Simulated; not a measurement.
# The cost of calculations on CH3NO4Ti

CH3NO4Ti has 10 atoms, and is taken here as neutral and with spin multiplicity 3, which need not be its ground state. A run at the r²SCAN-D4/def2-SVP level (130 basis functions) finished in 9.6 s, on 2 threads of an Intel Xeon Platinum 8488C (Sapphire Rapids). Every run below took under ten seconds.

Neighbour distances include: Ti–O 1.77 to 1.82 Å, Ti–N 1.94 Å, C–O 1.16 Å, C–N 1.19 Å. Single points, run with an electronic-structure code. Settings: unrestricted. Each run used 2 threads of an Intel Xeon Platinum 8488C (Sapphire Rapids).
- r²SCAN-D4 (def2-SVP, 130 functions; no search from other starts): 9.6 s; energy −1244.46639 hartree
- HF (STO-3G, 51 functions): 7.2 s; energy −1228.13312 hartree

No ratio is drawn from the two times, since the runs differ in settings.

The r²SCAN-D4/def2-SVP run was launched with `dft run input.yaml --threads 2 --pin off --max-ram 6090MiB --events-out events.jsonl --progress --plain --runs-dir runs`.

Times are wall-clock times, each measured once on a host shared with other jobs, which makes it rough. The program was a development build of December 2026, and later builds may differ in speed. Unless noted, its times include a search for a lower state from other starts. The results hold for the settings shown, and need not be converged.
